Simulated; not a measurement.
The cost of calculations on Au4H3

Au4H3 has 7 atoms, and is taken here with a charge of +1 and with spin multiplicity 1. A run at the CCSD(T)/def2-SVP level (143 basis functions) took 2.6 min, on 4 threads of an Arm Neoverse V2, building on an earlier run.

Neighbour distances: Au–Au 2.66 to 2.70 Å, Au–H 1.62 to 1.81 Å. Single points, computed with an electronic-structure code. Settings: no search from other starts; core potential; started from an earlier run. Each one ran with 4 threads of an Arm Neoverse V2.

Method     Basis                      Energy (hartree)  Correlation energy (hartree)  HOMO–LUMO gap (eV)  Wall time  Notes
BLYP-D4    def2-TZVP (178 functions)  −544.50106        –                             2.79                3.2 s
PBE-D4     def2-TZVP (178 functions)  −544.72944        –                             2.90                2.5 s
r²SCAN-D4  def2-TZVP (178 functions)  −544.79694        –                             3.31                4.7 s
HF         def2-TZVP (178 functions)  −540.72941        –                             10.45               2.0 s
B3LYP-D4   def2-TZVP (178 functions)  −544.76620        –                             4.39                4.1 s
PBE0-D4    def2-TZVP (178 functions)  −544.54166        –                             4.91                3.5 s
ωB97M-V    def2-TZVP (178 functions)  −544.19203        –                             8.91                14 s
MP2        def2-TZVP (178 functions)  −542.47875        −1.74934                      –                   2.8 s      no frozen orbitals
RPA@PBE    def2-TZVP (178 functions)  −542.87259        −2.24826                      –                   7.5 s      no frozen orbitals
CCSD(T)    def2-SVP (143 functions)   −542.12268        −1.42822                      –                   2.6 min    no frozen orbitals

No ratio to PBE-D4/def2-TZVP is drawn for the higher levels, because of different settings or a start from an earlier run.

The CCSD(T)/def2-SVP run was launched with:
    dft run in.yaml --threads 4 --pin off --events-out ev --progress --plain --max-ram 3916MiB

Each time is the wall time of a single run on a host shared with other jobs, which makes it rough. The times of the program are those of a development build of December 2026. The results hold for the settings shown, and need not be converged.
